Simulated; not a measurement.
The cost of calculations on C3H9NOSi

C3H9NOSi (SMILES CC=CO[SiH2]N) has 15 atoms, and is taken here as neutral and with spin multiplicity 1. A run at the r²SCAN-D4/def2-SVP level (133 basis functions) needed 1.4 s, on 4 threads of an Arm Neoverse V2. Every run below took under ten seconds.

Neighbour distances include: Si–O 1.62 Å, Si–N 1.73 Å, C–O 1.35 Å, C–C 1.33 to 1.49 Å. Single points, computed with an electronic-structure code. Each run used 4 threads of an Arm Neoverse V2.

Method     Basis                     Energy (hartree)  Wall time  Notes
r²SCAN-D4  def2-SVP (133 functions)  −538.78891        1.4 s      no search from other starts
HF         STO-3G (43 functions)     −530.63693        0.14 s

No ratio is drawn from the two times, since the runs differ in settings.

The r²SCAN-D4/def2-SVP run was launched with:
    dft run input.yaml --threads 4 --pin off --max-ram 7830MiB --events-out events.jsonl --progress --plain --runs-dir runs

Each time is the wall time of a single run on a shared host, where other jobs can slow it. The program was a development build of December 2026, and later builds may differ in speed. Unless noted, its times include a search for a lower state from other starts. Results belong to these settings; their convergence is not shown here.
